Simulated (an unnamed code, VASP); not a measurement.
# How long does r²SCAN take for Cd2Sb3As?

The system is a crystal of composition Cd2Sb3As. A relaxation of cell and atoms at the r²SCAN+rVV10 level (6 atoms, 6×6×2 k mesh) finished in 38 min in VASP, with 1 MPI rank on an Intel Xeon (Emerald Rapids).

Starting cell: 6 atoms, space group P-3m1, edges of 4.059, 4.059 and 10.629 Å, angles of 90°, 90° and 120°, 25.27 Å³ per atom. Relaxation of cell and atoms, computed with VASP 6.6.1. Settings: plane waves to 550 eV with PAW (As, Cd, Sb); a 6×6×2 k mesh; no spin polarisation. r²SCAN+rVV10 took 38 min with 1 MPI rank on an Intel Xeon (Emerald Rapids). Result: relaxed volume 25.77 Å³/atom, no gap.

The time of r²SCAN+rVV10 includes a first relaxation with PBE, which took 7.8 min.

Starting cell: 6 atoms, space group P1, edges of 4.058, 4.011 and 10.656 Å, angles of 89.6°, 90.6° and 119.4°, 25.18 Å³ per atom. Relaxation of cell and atoms, computed with the unnamed code. Settings: plane waves to 420 eV with PAW; a 6×6×2 k mesh; no spin polarisation; PBEsol. Result: relaxed volume 25.28 Å³/atom, no gap.

Each step of the r²SCAN+rVV10 run was launched with `mpirun -np 1 vasp_std > vasp.out`.

Times are wall-clock times, each measured once on a host shared with other jobs, which makes it rough. The unnamed code was a development build of December 2026. Results belong to these settings; their convergence is not shown here.
